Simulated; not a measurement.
# The cost of calculations on C2H5AlSi

C2H5AlSi has 9 atoms, and is taken here as neutral and with spin multiplicity 1. A run at the CCSD(T)/def2-TZVPP level (216 basis functions) finished in 56 s, on 2 threads of an Arm Neoverse V2. Every run below took under a minute.

Neighbour distances: Si–C 1.69 Å, Al–C 1.90 Å, Al–H 1.59 Å, C–H 1.08 to 1.09 Å. Single points, run with an electronic-structure code. Settings: def2-TZVPP (216 functions). Hardware for each run: 2 threads of an Arm Neoverse V2.

| Method | Energy (hartree) | Correlation energy (hartree) | HOMO–LUMO gap (eV) | Wall time | Notes |
| --- | --- | --- | --- | --- | --- |
| PBE-D4 | −610.68233 | – | – | 2.2 s |  |
| r²SCAN-D4 | −610.96937 | – | – | 4.9 s |  |
| B3LYP-D4 | −611.13296 | – | – | 2.7 s |  |
| PBE0-D4 | −610.73761 | – | 5.24 | 3.0 s |  |
| ωB97M-V | −610.99088 | – | – | 11 s |  |
| CCSD(T) | −610.00839 | −0.58891 | – | 56 s | 12 frozen orbitals |

With matching settings and hardware, r²SCAN-D4 took about 2.2 times as long as PBE-D4, ωB97M-V about 5.1 times and CCSD(T) about 26 times.

The CCSD(T) run was launched with `dft run in.yaml --threads 2 --pin off --events-out ev --progress --plain --max-ram 4352MiB`.

Times are wall-clock times, each measured once on a shared host, where other jobs can slow it. The program was a development build of December 2026, and later builds may differ in speed. Unless noted, its times include a search for a lower state from other starts. The results hold for the settings shown, and need not be converged.
